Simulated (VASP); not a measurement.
How long does r²SCAN take for V4Al4N4?

The system is an interface cell of composition V4Al4N4. A run at the r²SCAN+rVV10 level (12 atoms, 14×14×1 k mesh) needed 65 min in VASP, with 1 MPI rank on an AMD EPYC (Zen 5).

Cell: 12 atoms, edges of 2.884, 2.884 and 25.885 Å, angles of 90°. Single point with forces and stress, computed with VASP 6.6.1. Settings: plane waves to 520 eV with PAW (Al, N, V_sv); an 8×8×1 k mesh; no spin polarisation. PBE-D3(BJ) took 7.6 min with 1 MPI rank on an AMD EPYC (Zen 5). Result: no gap, largest force 1.950 eV/Å.

The forces show that the atoms are well away from equilibrium.

Another structure of this composition: 12 atoms, edges of 2.895, 2.895 and 26.715 Å, angles of 90°. Single point with forces and stress, run with VASP 6.6.1. Settings: plane waves to 580 eV with PAW (Al, N, V_sv); a 14×14×1 k mesh; no spin polarisation. r²SCAN+rVV10 took 65 min with 1 MPI rank on an AMD EPYC (Zen 5). Result: no gap, largest force 1.999 eV/Å.

The forces show that the atoms are well away from equilibrium. The time of r²SCAN+rVV10 includes a first step with PBE, which took 19 min.

Each step of the r²SCAN+rVV10 run was launched with:
    mpirun -np 1 vasp_std > vasp.out

Times are wall-clock times, each measured once on a host shared with other jobs, which makes it rough. Results belong to these settings; their convergence is not shown here.
